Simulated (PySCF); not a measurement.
# InI2 at 9 levels of theory: results, times and hardware

InI2 has 3 atoms, and is taken here as neutral and with spin multiplicity 2. A run at the CCSD(T)/def2-SVP level (78 basis functions) took 94 s in PySCF, on 2 threads of an Intel Xeon Platinum 8488C (Sapphire Rapids). Every run below took under five minutes.

Neighbour distances: In–I 2.71 Å. Single points, run with PySCF 2.14.0. Settings: unrestricted; density fitting; core potential. Hardware for each run: 2 threads of an Intel Xeon Platinum 8488C (Sapphire Rapids).

| Method | Basis | Energy (hartree) | Correlation energy (hartree) | Dipole (D) | Wall time | Notes |
| --- | --- | --- | --- | --- | --- | --- |
| PBE-D4 | def2-TZVPP (150 functions) | −785.63933 | – | 1.65 | 14 s |  |
| SVWN5 | def2-TZVPP (150 functions) | −784.53465 | – | 1.60 | 9.3 s |  |
| r²SCAN-D4 | def2-TZVPP (150 functions) | −785.96148 | – | 1.77 | 22 s |  |
| B3LYP-D4 | def2-TZVPP (150 functions) | −785.92074 | – | 1.83 | 14 s |  |
| PBE0-D4 | def2-TZVPP (150 functions) | −785.68725 | – | 1.87 | 1.8 min |  |
| ωB97M-V | def2-TZVPP (150 functions) | −785.56533 | – | 1.93 | 46 s |  |
| PBE-QIDH | def2-TZVPP (150 functions) | −785.16896 | – | – | 99 s | 12 frozen orbitals |
| MP2 | def2-TZVPP (150 functions) | −783.89438 | −1.24097 | – | 35 s | 12 frozen orbitals |
| CCSD(T) | def2-SVP (78 functions) | −782.95313 | −0.32384 | – | 94 s | 12 frozen orbitals |

With matching settings and hardware, ωB97M-V/def2-TZVPP took about 3.4 times as long as PBE-D4/def2-TZVPP, PBE-QIDH/def2-TZVPP about 7.3 times and MP2/def2-TZVPP about 2.6 times. No ratio to PBE-D4/def2-TZVPP is drawn for CCSD(T)/def2-SVP, since the runs differ in settings.

The CCSD(T)/def2-SVP run was launched with `python input.py`.

Times are wall-clock times, each measured once on a shared host, where other jobs can slow it. The results hold for the settings shown, and need not be converged.
